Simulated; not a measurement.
What HF and r²SCAN cost for CH3LiO

CH3LiO has 6 atoms, and is taken here as neutral and with spin multiplicity 1. A run at the r²SCAN-D4/def2-SVP level (52 basis functions) took 4.5 s, on 1 thread of an AMD EPYC (Zen 3). Every run below took under ten seconds.

Neighbour distances include: C–O 1.19 Å, Li–O 1.94 Å, Li–C 2.28 Å, C–H 1.10 Å. Single points, computed with an electronic-structure code. Hardware for each run: 1 thread of an AMD EPYC (Zen 3).

Method     Basis                    Energy (hartree)  Wall time  Notes
r²SCAN-D4  def2-SVP (52 functions)  −122.41373        4.5 s      no search from other starts
HF         STO-3G (18 functions)    −120.26559        0.37 s

No ratio is drawn from the two times, since the runs differ in settings. A busy host probably lengthened the run of r²SCAN-D4/def2-SVP.

The r²SCAN-D4/def2-SVP run was launched with:
    dft run input.yaml --threads 1 --pin off --max-ram 2610MiB --events-out events.jsonl --progress --plain --runs-dir runs

Each time is the wall time of a single run on a host shared with other jobs, which makes it rough. The program was a development build of December 2026, and later builds may differ in speed. Unless noted, its times include a search for a lower state from other starts. The results hold for the settings shown, and need not be converged.
